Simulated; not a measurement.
# C4H4O2S at 3 levels of theory: results, times and hardware

C4H4O2S (SMILES Oc1cc(S)co1) has 11 atoms, and is taken here as neutral and with spin multiplicity 1. A run at the CCSD(T)/def2-SVP level (122 basis functions) needed 29 s, on 2 threads of an Arm Neoverse V2. Every run below took under a minute.

Neighbour distances include: C–S 1.76 Å, C–O 1.34 to 1.37 Å, C–C 1.37 to 1.44 Å, S–H 1.35 Å. Single points, run with an electronic-structure code. Each one ran with 2 threads of an Arm Neoverse V2.
- MP2 (def2-TZVPP, 284 functions; 11 frozen orbitals): 14 s; energy −702.41786 hartree, correlation energy −1.26933 hartree
- CCSD(T) (def2-SVP, 122 functions; 11 frozen orbitals): 29 s; energy −701.74513 hartree, correlation energy −1.08994 hartree

No ratio is drawn from the two times, since the runs differ in settings.

Another geometry was used too. Neighbour distances include: C–S 1.75 Å, C–O 1.34 to 1.36 Å, C–C 1.36 to 1.42 Å, S–H 1.33 Å. Single point, run with an electronic-structure code. Settings: def2-SVP (122 functions); no search from other starts. r²SCAN-D4 took 2.9 s on 2 threads of an Arm Neoverse V2. Result: energy −702.89624 hartree, HOMO–LUMO gap 4.85 eV.

The CCSD(T)/def2-SVP run was launched with `dft run input.yaml --threads 2 --pin off --max-ram 5220MiB --events-out events.jsonl --progress --plain --runs-dir runs`.

Each time is the wall time of a single run on a shared host, where other jobs can slow it. The program was a development build of December 2026, and later builds may differ in speed. Unless noted, its times include a search for a lower state from other starts. Results belong to these settings; their convergence is not shown here.
